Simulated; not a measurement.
BSiPH at 11 levels of theory: results, times and hardware

BSiPH has 4 atoms, and is taken here as neutral and with spin multiplicity 2. A run at the MRCISD+Q(9,9)/cc-pVDZ level (55 basis functions) took 47 s, on 1 thread of an AMD EPYC. Every run below took under a minute.

Neighbour distances: B–P 1.76 Å, B–Si 1.91 Å, Si–H 1.49 Å. Single points, run with an electronic-structure code. Each run used 1 thread of an AMD EPYC.

Method         Basis                    Energy (hartree)  Correlation energy (hartree)  Dipole (D)  Wall time  Notes
PBE            cc-pVDZ (55 functions)   −655.82014        –                             –           12 s       unrestricted
B97M-V         cc-pVDZ (55 functions)   −656.01733        –                             –           54 s       unrestricted
r²SCAN         cc-pVDZ (55 functions)   −656.09037        –                             2.50        38 s       unrestricted; also forces
HF             cc-pVDZ (55 functions)   −654.82113        –                             –           17 s       unrestricted
B3LYP          cc-pVDZ (55 functions)   −656.19941        –                             –           13 s       unrestricted
HSE06          cc-pVDZ (55 functions)   −655.85489        –                             –           15 s       unrestricted
ωB97M-V        cc-pVDZ (55 functions)   −656.09629        –                             1.71        54 s       unrestricted; also forces
B2PLYP         cc-pVDZ (55 functions)   −655.86552        –                             –           39 s       11 frozen orbitals; unrestricted
MP2            def2-SVP (55 functions)  −654.81583        −0.21872                      –           32 s       11 frozen orbitals; unrestricted; also forces
RPA@PBE        cc-pVDZ (55 functions)   −655.26283        −0.50630                      –           19 s       11 frozen orbitals; unrestricted
MRCISD+Q(9,9)  cc-pVDZ (55 functions)   −655.12439        –                             –           47 s       frozen core; restricted open-shell

No ratio to PBE/cc-pVDZ is drawn for the higher levels, because of different settings or searches for a lower state. ⟨S²⟩ of the unrestricted determinant reaches 1.88, against 0.75 for a pure spin state.

The MRCISD+Q(9,9)/cc-pVDZ run was launched with:
    dft run in.yaml --threads 1 --pin off --events-out ev --progress --plain --max-ram 2393MiB

Times are wall-clock times, each measured once on a host shared with other jobs, which makes it rough. The times of the program are those of a development build of December 2026. Unless noted, its times include a search for a lower state from other starts. The results hold for the settings shown, and need not be converged.
